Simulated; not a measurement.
# Timings for C3H9La: PBE, PBE0 and more

C3H9La has 13 atoms, and is taken here as neutral and with spin multiplicity 3, which need not be its ground state. A run at the PBE0-D4/def2-TZVP level (187 basis functions) finished in 6.5 s, on 4 threads of an Arm Neoverse V2. Every run below took under ten seconds.

Neighbour distances: La–C 2.49 Å, C–H 1.11 Å. Single points, run with an electronic-structure code. Settings: def2-TZVP (187 functions); unrestricted; no search from other starts; core potential. Each one ran with 4 threads of an Arm Neoverse V2.

| Method | Energy (hartree) | Wall time | Notes |
| --- | --- | --- | --- |
| PBE-D4 | −151.06183 | 3.7 s | started from an earlier run |
| r²SCAN-D4 | −151.14856 | 9.0 s | started from an earlier run |
| PBE0-D4 | −151.04927 | 6.5 s |  |

No ratio to PBE-D4 is drawn for r²SCAN-D4 or PBE0-D4, because of different settings or a start from an earlier run.

The PBE0-D4 run was launched with `dft run in.yaml --threads 4 --pin off --events-out ev --progress --plain --max-ram 3916MiB`.

Times are wall-clock times, each measured once on a shared host, where other jobs can slow it. The program was a development build of December 2026, and later builds may differ in speed. Results belong to these settings; their convergence is not shown here.
